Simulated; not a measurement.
# C4H4BrNS at 3 levels of theory: results, times and hardware

C4H4BrNS (SMILES Sc1c[nH]c(Br)c1) has 11 atoms, and is taken here as neutral and with spin multiplicity 1. A run at the CCSD(T)/def2-SVP level (140 basis functions) needed 53 s, on 2 threads of an Arm Neoverse V2. Every run below took under a minute.

Neighbour distances include: C–Br 1.87 Å, C–S 1.76 Å, C–N 1.37 to 1.38 Å, C–C 1.38 to 1.43 Å. Single points, run with an electronic-structure code. Each run used 2 threads of an Arm Neoverse V2.

| Method | Basis | Energy (hartree) | Correlation energy (hartree) | Wall time | Notes |
| --- | --- | --- | --- | --- | --- |
| MP2 | def2-TZVPP (301 functions) | −3179.54594 | −1.29190 | 20 s | 19 frozen orbitals |
| CCSD(T) | def2-SVP (140 functions) | −3178.69599 | −1.12716 | 53 s | 19 frozen orbitals |

No ratio is drawn from the two times, since the runs differ in settings.

Another geometry was used too. Neighbour distances include: C–Br 1.88 Å, C–S 1.76 Å, C–N 1.36 Å, C–C 1.37 to 1.41 Å. Single point, computed with an electronic-structure code. Settings: def2-SVP (140 functions); no search from other starts. r²SCAN-D4 took 3.6 s on 2 threads of an Arm Neoverse V2. Result: energy −3181.17417 hartree, HOMO–LUMO gap 4.34 eV.

The CCSD(T)/def2-SVP run was launched with `dft run input.yaml --threads 2 --pin off --max-ram 5220MiB --events-out events.jsonl --progress --plain --runs-dir runs`.

Times are wall-clock times, each measured once on a shared host, where other jobs can slow it. The program was a development build of December 2026, and later builds may differ in speed. Unless noted, its times include a search for a lower state from other starts. Results belong to these settings; their convergence is not shown here.
